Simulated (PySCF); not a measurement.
# Timings for C5H9AlCl2O2: B97-D and WP04

C5H9AlCl2O2 has 19 atoms, and is taken here as neutral and with spin multiplicity 1. An NMR calculation at the WP04/6-31G* level (170 basis functions) took 41 s in PySCF, on 1 thread of an Arm Neoverse V1. Every run below took under a minute.

Neighbour distances include: Al–Cl 2.06 to 2.70 Å, C–Cl 1.68 Å, Al–O 2.03 Å, C–O 1.21 to 1.42 Å. NMR calculations, computed with PySCF 2.14.0 (with in-house routines). Settings: density fitting. Each run used 1 thread of an Arm Neoverse V1.

| Method | Basis | Mean C shielding (ppm) | Mean H shielding (ppm) | HOMO–LUMO gap (eV) | Wall time | Notes |
| --- | --- | --- | --- | --- | --- | --- |
| B97-D | def2-SVP (197 functions) | 89.3 | 28.16 | 3.10 | 54 s |  |
| WP04 | 6-31G* (170 functions) | 84.2 | 29.13 | 4.28 | 41 s | also field gradients |

No ratio is drawn from the two times, since the runs differ in settings.

Each time is the wall time of a single run on a shared host, where other jobs can slow it. The results hold for the settings shown, and need not be converged.
